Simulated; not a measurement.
# The cost of calculations on CH6ClFSi2

CH6ClFSi2 (SMILES FC([SiH3])[SiH2]Cl) has 11 atoms, and is taken here as neutral and with spin multiplicity 1. A run at the CCSD(T)/def2-TZVPP level (272 basis functions) finished in 4.1 min, on 4 threads of an Arm Neoverse V1. Every run below took under five minutes.

Neighbour distances include: Si–Cl 2.05 Å, Si–C 1.88 to 1.90 Å, C–F 1.40 Å, Si–H 1.48 to 1.49 Å. Single points, computed with an electronic-structure code. Hardware for each run: 4 threads of an Arm Neoverse V1.

| Method | Basis | Energy (hartree) | Correlation energy (hartree) | HOMO–LUMO gap (eV) | Dipole (D) | Wall time | Notes |
| --- | --- | --- | --- | --- | --- | --- | --- |
| PBE-D4 | def2-TZVPP (272 functions) | −1180.22844 | – | 5.73 | 1.81 | 3.3 s | also forces |
| r²SCAN-D4 | def2-TZVPP (272 functions) | −1180.71790 | – | 6.35 | 1.91 | 7.0 s | also forces |
| PBE0-D4 | def2-TZVPP (272 functions) | −1180.33105 | – | 8.02 | – | 4.6 s |  |
| ωB97M-V | def2-TZVPP (272 functions) | −1180.74750 | – | 12.08 | 1.98 | 17 s | also forces |
| ωB97X-V | def2-TZVPP (272 functions) | −1180.66466 | – | 12.48 | – | 11 s |  |
| B2PLYP | def2-TZVPP (272 functions) | −1180.40058 | – | – | – | 7.5 s | 17 frozen orbitals |
| MP2 | def2-QZVPP (504 functions) | −1179.26038 | −0.92981 | – | – | 29 s | 17 frozen orbitals |
| CCSD(T) | def2-TZVPP (272 functions) | −1179.24480 | −0.95131 | – | – | 4.1 min | 17 frozen orbitals |

At the same numerical settings on the same kind of machine, r²SCAN-D4/def2-TZVPP took about 2.2 times as long as PBE-D4/def2-TZVPP, and ωB97M-V/def2-TZVPP about 5.1 times. No ratio to PBE-D4/def2-TZVPP is drawn for the other higher levels, since the runs differ in settings.

The CCSD(T)/def2-TZVPP run was launched with `dft run in.yaml --threads 4 --pin off --events-out ev --progress --plain --max-ram 10444MiB`.

Each time is the wall time of a single run on a host shared with other jobs, which makes it rough. The program was a development build of December 2026, and later builds may differ in speed. Unless noted, its times include a search for a lower state from other starts. The results hold for the settings shown, and need not be converged.
